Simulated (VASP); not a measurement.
# Timings for TiSbSe3: PBE and r²SCAN

The system is a crystal of composition TiSbSe3. A run at the r²SCAN level (5 atoms, 8×8×8 k mesh) needed 5.2 min in VASP, with 1 MPI rank on an AMD EPYC (Zen 5). Every run below took under ten minutes.

Cell: 5 atoms, space group Pm-3m, edges of 4.958 Å, angles of 90°, 24.38 Å³ per atom. Single points, run with VASP 6.6.1. Settings: an 8×8×8 k mesh; no spin polarisation. Each one ran with 1 MPI rank on an AMD EPYC (Zen 5).
- PBE (plane waves to 500 eV with PAW (Sb, Se, Ti_sv)): 84 s; no gap, pressure 0.0 GPa
- r²SCAN (plane waves to 550 eV with PAW (Sb, Se, Ti_sv)): 5.2 min; no gap, pressure −0.5 GPa

No cost ratio is given, since the runs differ in settings. The time of r²SCAN includes a first step with PBE, which took 79 s.

Each step of the r²SCAN run was launched with `mpirun -np 1 vasp_std > vasp.out`.

Each time is the wall time of a single run on a shared host, where other jobs can slow it. The results hold for the settings shown, and need not be converged.
